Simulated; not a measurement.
# The cost of calculations on Ga4SeS3

The system is a crystal of composition Ga4SeS3. A run at the HSE06 level (8 atoms, 9×9×2 k mesh) needed 10 min, on 4 threads of an AMD EPYC 7R43 (Zen 3).

Starting cell: 8 atoms, space group P3m1, edges of 3.654, 3.654 and 16.005 Å, angles of 90°, 90° and 120°, 23.13 Å³ per atom. Relaxations of cell and atoms, computed with an electronic-structure code. Settings: a 6×6×2 k mesh; no spin polarisation. Each one ran with 4 threads of an AMD EPYC 7R43 (Zen 3).

| Method | Basis | Relaxed volume (Å³/atom) | Gap (eV) | Wall time |
| --- | --- | --- | --- | --- |
| PBE | PAW, 420 eV | 25.38 | 1.65 | 27 s |
| PBEsol-D3(BJ) | PAW, 420 eV | 21.01 | 1.17 | 27 s |
| r²SCAN+rVV10 | PAW, 500 eV | 22.42 | 1.76 | 74 s |

No ratio to PBE is drawn for r²SCAN+rVV10, since the runs differ in settings.

Another cell: 8 atoms, space group P3m1, edges of 3.636, 3.636 and 15.575 Å, angles of 90°, 90° and 120°, 22.29 Å³ per atom. Single points with forces, stress and bands on a path, run with an electronic-structure code. Settings: plane waves to 420 eV with PAW; a 9×9×2 k mesh; no spin polarisation.

| Method | Gap (eV) | Pressure (GPa) | Largest force (eV/Å) | Wall time | Hardware |
| --- | --- | --- | --- | --- | --- |
| PBE-D3(BJ) | 1.38 | 0.0 | 0.001 | 4.0 s | 4 threads, AMD EPYC 9R45 (Zen 5) |
| HSE06 | 2.16 | 0.2 | 0.335 | 10 min | 4 threads, AMD EPYC 7R43 (Zen 3) |

No cost ratio is given, since the runs differ in hardware and settings. The gap is 0.78 eV wider with HSE06 than with PBE-D3(BJ).

The HSE06 run was launched with `dft run input.yaml --threads 4 --pin off --max-ram 10240MiB --backend cpu --events-out ev --progress --plain --runs-dir out`.

Times are wall-clock times, each measured once on a host shared with other jobs, which makes it rough. The times of the program are those of a development build of December 2026. Gaps are read on the k mesh, which can miss the band edges. The results hold for the settings shown, and need not be converged.
